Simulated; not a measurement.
# How long does r²SCAN take for LiPb15S16?

The system is a supercell of composition LiPb15S16 with a charge of −1 per cell. A run at the r²SCAN level (32 atoms, 2×2×2 k mesh) finished in 99 s, on 4 threads of an Arm Neoverse V1.

Starting cell: 32 atoms, edges of 12.028, 8.450 and 8.550 Å, angles of 90°, 27.16 Å³ per atom. Relaxation of the atoms, computed with an electronic-structure code. Further output: populations and field gradients. Settings: plane waves to 420 eV with PAW; a 2×2×2 k mesh; no spin polarisation. PBE took 5.1 min on 4 threads of an Arm Neoverse V1. Result: gap 0.57 eV.

Cell: 32 atoms, edges of 12.028, 8.450 and 8.550 Å, angles of 90°, 27.16 Å³ per atom. Its atoms' positions may differ from those above. Single point with forces, stress, populations and field gradients, computed with an electronic-structure code. Settings: plane waves to 500 eV with PAW; a 2×2×2 k mesh; no spin polarisation. r²SCAN took 99 s on 4 threads of an Arm Neoverse V1. Result: gap 0.83 eV, largest force 0.058 eV/Å.

The r²SCAN run was launched with `dft run input.yaml --threads 4 --pin off --max-ram 8192MiB --backend cpu --events-out ev --progress --plain --runs-dir out`.

Each time is the wall time of a single run on a host shared with other jobs, which makes it rough. The times of the program are those of a development build of December 2026. Gaps lie between the cell's highest filled and lowest empty level on the k mesh. The results hold for the settings shown, and need not be converged.
